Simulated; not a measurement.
The cost of calculations on Rb3F3

Rb3F3 has 6 atoms, and is taken here as neutral and with spin multiplicity 1. A run at the CCSD(T)/def2-SVP level (114 basis functions) needed 21 s, on 4 threads of an Arm Neoverse V1, building on an earlier run.

Neighbour distances: Rb–Rb 3.83 to 5.04 Å, Rb–F 2.44 to 2.78 Å. Single points, run with an electronic-structure code. Settings: no search from other starts; core potential; started from an earlier run. Each one ran with 4 threads of an Arm Neoverse V1.

Method     Basis                      Energy (hartree)  Correlation energy (hartree)  HOMO–LUMO gap (eV)  Wall time  Notes
LDA        def2-TZVP (192 functions)  −370.03673        –                             3.87                1.5 s
PBE-D4     def2-TZVP (192 functions)  −371.92915        –                             3.55                2.7 s
B97M-V     def2-TZVP (192 functions)  −372.15171        –                             4.07                16 s
r²SCAN-D4  def2-TZVP (192 functions)  −372.13802        –                             4.41                4.6 s
B3LYP-D4   def2-TZVP (192 functions)  −372.26343        –                             5.33                3.9 s
HSE06-D4   def2-TZVP (192 functions)  −371.90294        –                             5.14                3.4 s
ωB97M-V    def2-TZVP (192 functions)  −371.97560        –                             8.70                15 s
B2PLYP     def2-TZVP (192 functions)  −371.81188        –                             –                   6.0 s      3 frozen orbitals
MP2        def2-TZVP (192 functions)  −371.11801        −1.02694                      –                   2.2 s      3 frozen orbitals
RPA@PBE    def2-TZVP (192 functions)  −371.56025        −1.52441                      –                   6.5 s      3 frozen orbitals
CCSD(T)    def2-SVP (114 functions)   −370.49150        −0.78846                      –                   21 s       3 frozen orbitals

No ratio to PBE-D4/def2-TZVP is drawn for the higher levels, because of different settings or a start from an earlier run.

The CCSD(T)/def2-SVP run was launched with:
    dft run in.yaml --threads 4 --pin off --events-out ev --progress --plain --max-ram 3916MiB

Each time is the wall time of a single run on a shared host, where other jobs can slow it. The times of the program are those of a development build of December 2026. Results belong to these settings; their convergence is not shown here.
